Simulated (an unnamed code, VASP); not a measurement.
# PdHg3: results and run times by method

The system is a crystal of composition PdHg3.

Cell: 4 atoms, space group Pm-3m, edges of 4.365 Å, angles of 90°, 20.79 Å³ per atom. Single points, run with VASP 6.6.1. Settings: no spin polarisation.
- PBE (plane waves to 500 eV with PAW (Hg, Pd); 4×4×4 mesh): 16 s with 1 MPI rank on an Intel Xeon Platinum 8259CL (Cascade Lake); no gap, pressure −0.2 GPa
- PBEsol (plane waves to 500 eV with PAW (Hg, Pd); 11×11×11 mesh): 71 s with 1 MPI rank on an Intel Xeon; no gap, pressure −6.4 GPa
- r²SCAN (plane waves to 550 eV with PAW (Hg, Pd); 6×6×6 mesh): 2.9 min with 1 MPI rank on an Intel Xeon Platinum 8481C (Sapphire Rapids); no gap, pressure −2.3 GPa

No ratio to PBE is drawn for r²SCAN, since the runs differ in hardware and settings. The time of r²SCAN includes a first step with PBE, which took 45 s.

Another cell: 4 atoms, space group Pm-3m, edges of 4.340 Å, angles of 90°, 20.43 Å³ per atom. Single point with forces, stress, DOS, populations and fields on a grid, computed with the unnamed code. Settings: plane waves to 420 eV with PAW; a 6×6×6 k mesh; no spin polarisation; PBE0. Result: no gap, pressure −2.3 GPa.

The PBE0 run was launched with `dft run input.yaml --threads 2 --pin off --max-ram 5120MiB --backend cpu --events-out ev --progress --plain --runs-dir out`.

Times are wall-clock times, each measured once on a host shared with other jobs, which makes it rough. The results hold for the settings shown, and need not be converged.
